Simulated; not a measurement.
# What PBE and HSE06 cost for Si16C16N

The system is a supercell of composition Si16C16N. A run at the HSE06 level (33 atoms, 1×1×1 shifted k mesh) finished in 17 s, on 8 threads of an Intel Xeon 6975P-C (Granite Rapids), building on an earlier run.

Cell: 33 atoms, edges of 7.586 Å, angles of 109.5°, 10.18 Å³ per atom. Single points with forces, run with an electronic-structure code. Settings: a 1×1×1 shifted k mesh; spin-polarised; total moment held. Each one ran with 8 threads of an Intel Xeon 6975P-C (Granite Rapids).

| Method | Basis | Gap (eV) | Largest force (eV/Å) | Net moment (μB) | Wall time | Notes |
| --- | --- | --- | --- | --- | --- | --- |
| LDA | PAW (an earlier set), 420 eV | 0.22 | 0.195 | 1.00 | 2.9 s |  |
| PBE | PAW (an earlier set), 550 eV | 0.40 | 0.019 | 1.00 | 4.5 s |  |
| r²SCAN | PAW (an earlier set), 500 eV | 0.75 | 0.151 | 1.00 | 4.5 s |  |
| HSE06 | PAW (an earlier set), 420 eV | 1.49 | 0.141 | 1.00 | 17 s | started from an earlier run; also populations, field gradients and analysis of states |

No ratio to PBE is drawn for r²SCAN or HSE06, since the runs differ in settings. The gap is 1.27 eV wider with HSE06 than with LDA. At one k point in this cell, the results of HSE06 may be off.

The HSE06 run was launched with `dft run input.yaml --threads 8 --pin off --max-ram 19783MiB --backend cpu --events-out ev --progress --plain --runs-dir out`.

Each time is the wall time of a single run on a shared host, where other jobs can slow it. The program was a development build of December 2026, and later builds may differ in speed. With spin, its times can include a search for a lower state. Gaps lie between the cell's highest filled and lowest empty level on the k mesh. The 1×1×1 mesh is coarse, and a denser one would cost more. Results belong to these settings; their convergence is not shown here.
